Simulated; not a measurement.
# Timings for C7H8S: r²SCAN, CCSD(T) and more

C7H8S (SMILES C=Cc1sccc1C) has 16 atoms, and is taken here as neutral and with spin multiplicity 1. A run at the CCSD(T)/def2-SVP level (156 basis functions) finished in 2.1 min, on 2 threads of an Intel Xeon at 2.5 GHz (Skylake/Cascade Lake).

Neighbour distances: C–S 1.73 to 1.75 Å, C–C 1.34 to 1.51 Å, C–H 1.09 to 1.10 Å. Single points, run with an electronic-structure code. Hardware for each run: 2 threads of an Intel Xeon at 2.5 GHz (Skylake/Cascade Lake).

| Method | Basis | Energy (hartree) | Correlation energy (hartree) | Wall time | Notes |
| --- | --- | --- | --- | --- | --- |
| MP2 | def2-TZVPP (371 functions) | −668.64749 | −1.30929 | 63 s | 12 frozen orbitals |
| CCSD(T) | def2-SVP (156 functions) | −668.08096 | −1.17707 | 2.1 min | 12 frozen orbitals |

No ratio is drawn from the two times, since the runs differ in settings.

Another geometry was used too. Neighbour distances: C–S 1.71 to 1.75 Å, C–C 1.33 to 1.49 Å, C–H 1.07 to 1.09 Å. Single point, computed with an electronic-structure code. Settings: def2-SVP (156 functions); no search from other starts. r²SCAN-D4 took 7.2 s on 2 threads of an Intel Xeon at 2.5 GHz (Skylake/Cascade Lake). Result: energy −669.21410 hartree, HOMO–LUMO gap 3.72 eV.

The CCSD(T)/def2-SVP run was launched with `dft run input.yaml --threads 2 --pin off --max-ram 5220MiB --events-out events.jsonl --progress --plain --runs-dir runs`.

Each time is the wall time of a single run on a host shared with other jobs, which makes it rough. The times of the program are those of a development build of December 2026. Unless noted, its times include a search for a lower state from other starts. The results hold for the settings shown, and need not be converged.
